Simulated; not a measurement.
# CH5AlOSi: results and run times by method

CH5AlOSi has 9 atoms, and is taken here as neutral and with spin multiplicity 1. A run at the r²SCAN-D4/def2-SVP level (89 basis functions) needed 1.5 s, on 2 threads of an Arm Neoverse V1.

Neighbour distances include: Al–Si 2.38 Å, Al–O 1.67 Å, C–O 1.39 Å, Si–H 1.52 Å. Single points, run with an electronic-structure code. Hardware for each run: 2 threads of an Arm Neoverse V1.

| Method | Basis | Energy (hartree) | Wall time | Notes |
| --- | --- | --- | --- | --- |
| r²SCAN-D4 | def2-SVP (89 functions) | −647.82873 | 1.5 s | no search from other starts |
| HF | STO-3G (33 functions) | −638.69070 | 0.12 s |  |

No ratio is drawn from the two times, since the runs differ in settings.

The r²SCAN-D4/def2-SVP run was launched with `dft run input.yaml --threads 2 --pin off --max-ram 4350MiB --events-out events.jsonl --progress --plain --runs-dir runs`.

Each time is the wall time of a single run on a shared host, where other jobs can slow it. The times of the program are those of a development build of December 2026. Unless noted, its times include a search for a lower state from other starts. The results hold for the settings shown, and need not be converged.
